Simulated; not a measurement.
# How long does CCSD(T) take for CuH2Te?

CuH2Te (SMILES [Cu+].[TeH2]) has 4 atoms, and is taken here with a charge of +1 and with spin multiplicity 1. A run at the CCSD(T)/def2-TZVPPD level (160 basis functions) needed 22 s, on 2 threads of an Intel Xeon Platinum 8375C (Ice Lake). Every run below took under a minute.

Neighbour distances: Te–H 1.66 Å. No bond of normal length joins Cu and H2Te, which come within 4.94 Å. Single points, computed with an electronic-structure code. Settings: def2-TZVPPD (160 functions); core potential. Hardware for each run: 2 threads of an Intel Xeon Platinum 8375C (Ice Lake).

| Method | Energy (hartree) | Correlation energy (hartree) | HOMO–LUMO gap (eV) | Wall time | Notes |
| --- | --- | --- | --- | --- | --- |
| PBE-D4 | −1909.17707 | – | – | 2.9 s |  |
| r²SCAN-D4 | −1909.51049 | – | – | 4.8 s |  |
| B3LYP-D4 | −1909.57794 | – | – | 4.7 s |  |
| PBE0-D4 | −1909.19686 | – | 1.34 | 2.2 s |  |
| ωB97M-V | −1909.30312 | – | – | 6.0 s |  |
| CCSD(T) | −1907.73343 | −0.88448 | – | 22 s | 13 frozen orbitals |

With matching settings and hardware, r²SCAN-D4 took about 1.7 times as long as PBE-D4, ωB97M-V about 2.1 times and CCSD(T) about 7.4 times.

The CCSD(T) run was launched with `dft run in.yaml --threads 2 --pin off --events-out ev --progress --plain --max-ram 5222MiB`.

Each time is the wall time of a single run on a shared host, where other jobs can slow it. The program was a development build of December 2026, and later builds may differ in speed. Unless noted, its times include a search for a lower state from other starts. The results hold for the settings shown, and need not be converged.
